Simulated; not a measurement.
LiInO2 at 6 levels of theory: results, times and hardware

The system is a crystal of composition LiInO2. A run at the G₀W₀@PBE level (4 atoms, 4×4×4 k mesh) took 95 s, on 2 threads of an Intel Xeon Platinum 8375C (Ice Lake). Every run below took under five minutes.

Cell: 4 atoms, space group P4/mmm, edges of 3.182, 3.182 and 4.143 Å, angles of 90°, 10.49 Å³ per atom. Single points, run with an electronic-structure code. Settings: no spin polarisation.

Method    Basis        k mesh  Gap (eV)  Pressure (GPa)  Wall time  Hardware                                                Notes
PBE       PAW, 420 eV  8×8×6   0.51      5.6             1.9 s      2 threads, Intel Xeon Platinum 8375C (Ice Lake)         also forces, stress, bands on a path and fields on a grid
r²SCAN    PAW, 500 eV  8×8×6   1.15      0.0             3.0 s      2 threads, Intel Xeon Platinum 8375C (Ice Lake)         also forces, stress and bands on a path
HSE06     PAW, 420 eV  4×4×4   1.95      −1.0            6.2 s      4 threads, Intel Xeon Platinum 8488C (Sapphire Rapids)  also forces and stress
HSE06     PAW, 420 eV  6×6×4   1.94      −0.9            47 s       2 threads, Intel Xeon Platinum 8375C (Ice Lake)         also forces, stress, bands on a path and fields on a grid
PBE0      PAW, 420 eV  6×6×4   2.64      −1.0            46 s       2 threads, Intel Xeon Platinum 8375C (Ice Lake)         also forces, stress, bands on a path and fields on a grid
G₀W₀@PBE  PAW, 420 eV  4×4×4   1.42      –               95 s       2 threads, Intel Xeon Platinum 8375C (Ice Lake)         310 empty bands; screening to 220 eV; contour deformation

No ratio to PBE is drawn for the higher levels, since the runs differ in hardware or settings. The 1.42 eV of G₀W₀@PBE is a quasiparticle gap; its starting point has 0.51 eV.

The starting cell is the same as above. Relaxation of cell and atoms, computed with an electronic-structure code. Settings: plane waves to 420 eV with PAW; a 6×6×4 k mesh; no spin polarisation. HSE06 took 87 s on 2 threads of an Intel Xeon Platinum 8375C (Ice Lake). Result: relaxed volume 10.44 Å³/atom, gap 1.98 eV.

Starting cell: 4 atoms, space group P4/mmm, edges of 3.229, 3.229 and 4.180 Å, angles of 90°, 10.90 Å³ per atom. Relaxations of cell and atoms, run with an electronic-structure code. Settings: an 8×8×6 k mesh; no spin polarisation. Hardware for each run: 2 threads of an Intel Xeon Platinum 8375C (Ice Lake).

Method  Basis        Relaxed volume (Å³/atom)  Gap (eV)  Wall time  Notes
PBEsol  PAW, 420 eV  10.50                     0.41      7.1 s      also fields on a grid
r²SCAN  PAW, 500 eV  10.49                     1.15      9.7 s

No ratio is drawn from the two times, since the runs differ in settings.

The G₀W₀@PBE run was launched with:
    dft run input.yaml --threads 2 --pin off --max-ram 2211MiB --backend cpu --events-out ev --progress --plain --runs-dir out

Each time is the wall time of a single run on a shared host, where other jobs can slow it. The program was a development build of December 2026, and later builds may differ in speed. Gaps are read on the k mesh, which can miss the band edges. Results belong to these settings; their convergence is not shown here.
